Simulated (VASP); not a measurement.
# What PBEsol and HSE06 cost for SiC

The system is a periodic cell of composition SiC. A run at the HSE06 level (64 atoms, 1×1×1 k mesh) needed 2.9 min in VASP, on one NVIDIA H100 GPU and 1 MPI rank on an AMD EPYC 7R13 (Zen 3).

Cell: 64 atoms, space group F-43m, edges of 8.714 Å, angles of 90°, 10.34 Å³ per atom. Single points, computed with VASP 6.6.1. Settings: plane waves to 520 eV with PAW (C, Si); no spin polarisation.
- PBEsol (1×1×1 shifted mesh; symmetry off): 21 min with 1 MPI rank on an Intel Xeon Platinum 8259CL (Cascade Lake); gap 2.35 eV, pressure 0.4 GPa
- r²SCAN (1×1×1 shifted mesh; symmetry off): 82 min with 1 MPI rank on an Intel Xeon Platinum 8259CL (Cascade Lake); gap 2.87 eV, pressure −0.3 GPa
- HSE06 (1×1×1 mesh; PRECFOCK = Fast; also fields on a grid): 2.9 min on one NVIDIA H100 GPU and 1 MPI rank on an AMD EPYC 7R13 (Zen 3); gap 2.25 eV, pressure −1.6 GPa

With matching settings and hardware, r²SCAN took about 3.9 times as long as PBEsol. No ratio to PBEsol is drawn for HSE06, since the runs differ in hardware and settings. From PBEsol to r²SCAN the gap goes from 2.35 to 2.87 eV. The times of r²SCAN and HSE06 include a first step with PBE, which took 20 min and 38 s.

Each step of the HSE06 run was launched with `mpirun -np 1 vasp_gam > vasp.out`.

Each time is the wall time of a single run on a shared host, where other jobs can slow it. Other jobs may have used the GPU too. Gaps are read on the k mesh, which can miss the band edges. The 1×1×1 mesh is coarse, and a denser one would cost more. Results belong to these settings; their convergence is not shown here.
